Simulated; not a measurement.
# C3H6O3SSi at 3 levels of theory: results, times and hardware

C3H6O3SSi (SMILES CC(=S)OC(=O)O[SiH3]) has 14 atoms, and is taken here as neutral and with spin multiplicity 1. A run at the CCSD(T)/def2-SVP level (150 basis functions) finished in 43 s, on 4 threads of an Arm Neoverse V2. Every run below took under a minute.

Neighbour distances include: C–S 1.62 Å, Si–O 1.72 Å, C–O 1.21 to 1.38 Å, C–C 1.49 Å. Single points, computed with an electronic-structure code. Hardware for each run: 4 threads of an Arm Neoverse V2.

| Method | Basis | Energy (hartree) | Correlation energy (hartree) | Wall time | Notes |
| --- | --- | --- | --- | --- | --- |
| MP2 | def2-TZVPP (354 functions) | −1029.81717 | −1.46483 | 13 s | 16 frozen orbitals |
| CCSD(T) | def2-SVP (150 functions) | −1028.96248 | −1.26083 | 43 s | 16 frozen orbitals |

No ratio is drawn from the two times, since the runs differ in settings.

Another geometry was used too. Neighbour distances include: C–S 1.62 Å, Si–O 1.67 Å, C–O 1.20 to 1.36 Å, C–C 1.48 Å. Single point, run with an electronic-structure code. Settings: def2-SVP (150 functions); no search from other starts. r²SCAN-D4 took 2.0 s on 4 threads of an Arm Neoverse V2. Result: energy −1030.61286 hartree.

The CCSD(T)/def2-SVP run was launched with `dft run input.yaml --threads 4 --pin off --max-ram 7830MiB --events-out events.jsonl --progress --plain --runs-dir runs`.

Times are wall-clock times, each measured once on a shared host, where other jobs can slow it. The times of the program are those of a development build of December 2026. Unless noted, its times include a search for a lower state from other starts. Results belong to these settings; their convergence is not shown here.
